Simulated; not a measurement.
# Timings for C3H3KO: HF and r²SCAN

C3H3KO has 8 atoms, and is taken here as neutral and with spin multiplicity 1. A run at the r²SCAN-D4/def2-SVP level (95 basis functions) took 3.6 s, on 2 threads of an Intel Xeon at 2.5 GHz (Skylake/Cascade Lake).

Neighbour distances include: K–O 2.14 Å, K–C 2.79 to 2.98 Å, C–O 1.32 Å, C–C 1.31 to 1.52 Å. Single points, run with an electronic-structure code. Each one ran with 2 threads of an Intel Xeon at 2.5 GHz (Skylake/Cascade Lake).

| Method | Basis | Energy (hartree) | HOMO–LUMO gap (eV) | Wall time | Notes |
| --- | --- | --- | --- | --- | --- |
| r²SCAN-D4 | def2-SVP (95 functions) | −790.81293 | 2.51 | 3.6 s | no search from other starts |
| HF | STO-3G (36 functions) | −780.70729 | – | 0.45 s |  |

No cost ratio is given, since the runs differ in settings.

The r²SCAN-D4/def2-SVP run was launched with `dft run input.yaml --threads 2 --pin off --max-ram 4350MiB --events-out events.jsonl --progress --plain --runs-dir runs`.

Each time is the wall time of a single run on a shared host, where other jobs can slow it. The program was a development build of December 2026, and later builds may differ in speed. Unless noted, its times include a search for a lower state from other starts. The results hold for the settings shown, and need not be converged.
